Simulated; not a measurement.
# Mg14CoSb: results and run times by method

The system is a crystal of composition Mg14CoSb. A run at the r²SCAN level (16 atoms, 4×6×6 k mesh) finished in 23 min, on 4 threads of an Arm Neoverse N1.

Cell: 16 atoms, space group Amm2, edges of 10.177, 6.242 and 6.242 Å, angles of 60.2°, 90° and 90°, 21.50 Å³ per atom. Single points with forces, stress, Bader charges, populations and fields on a grid, computed with an electronic-structure code. Settings: plane waves to 500 eV with PAW; a 4×6×6 k mesh; spin-polarised. Each one ran with 4 threads of an Arm Neoverse N1.
- PBE: 8.3 min; no gap, pressure 0.4 GPa, largest force 0.115 eV/Å, net moment 1.01 μB
- r²SCAN: 23 min; no gap, pressure 0.1 GPa, largest force 0.165 eV/Å, net moment 1.46 μB

No cost ratio is given, since the runs differ in settings.

The r²SCAN run was launched with `dft run input.yaml --threads 4 --pin off --max-ram 8192MiB --backend cpu --events-out ev --progress --plain --runs-dir out`.

Each time is the wall time of a single run on a host shared with other jobs, which makes it rough. The program was a development build of December 2026, and later builds may differ in speed. With spin, its times can include a search for a lower state. The results hold for the settings shown, and need not be converged.
